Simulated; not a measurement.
# Zn15GaS16 at 4 levels of theory: results, times and hardware

The system is a supercell of composition Zn15GaS16. A run at the HSE06 level (32 atoms, 1×1×1 shifted k mesh) needed 68 s, on 8 threads of an AMD EPYC 9R45 (Zen 5), building on an earlier run. Every run below took under five minutes.

Cell: 32 atoms, edges of 9.429 Å, angles of 109.5°, 20.16 Å³ per atom. Single points with forces, run with an electronic-structure code. Settings: a 1×1×1 shifted k mesh; spin-polarised; total moment held. Each run used 8 threads of an AMD EPYC 9R45 (Zen 5).
- LDA (plane waves to 420 eV with PAW (an earlier set)): 4.9 s; gap 0.19 eV, largest force 0.043 eV/Å, net moment 1.00 μB
- PBE (plane waves to 550 eV with PAW (an earlier set)): 6.5 s; gap 0.29 eV, largest force 0.006 eV/Å, net moment 1.00 μB
- r²SCAN (plane waves to 500 eV with PAW (an earlier set)): 10 s; gap 0.56 eV, largest force 0.052 eV/Å, net moment 1.00 μB
- HSE06 (plane waves to 420 eV with PAW (an earlier set); started from an earlier run; also populations, field gradients and analysis of states): 68 s; largest force 0.009 eV/Å

No ratio to PBE is drawn for r²SCAN or HSE06, since the runs differ in settings. At one k point in this cell, the results of HSE06 may be off.

The HSE06 run was launched with `dft run input.yaml --threads 8 --pin off --max-ram 19783MiB --backend cpu --events-out ev --progress --plain --runs-dir out`.

Times are wall-clock times, each measured once on a shared host, where other jobs can slow it. The program was a development build of December 2026, and later builds may differ in speed. With spin, its times can include a search for a lower state. Gaps lie between the cell's highest filled and lowest empty level on the k mesh. The 1×1×1 mesh is coarse, and a denser one would cost more. The results hold for the settings shown, and need not be converged.
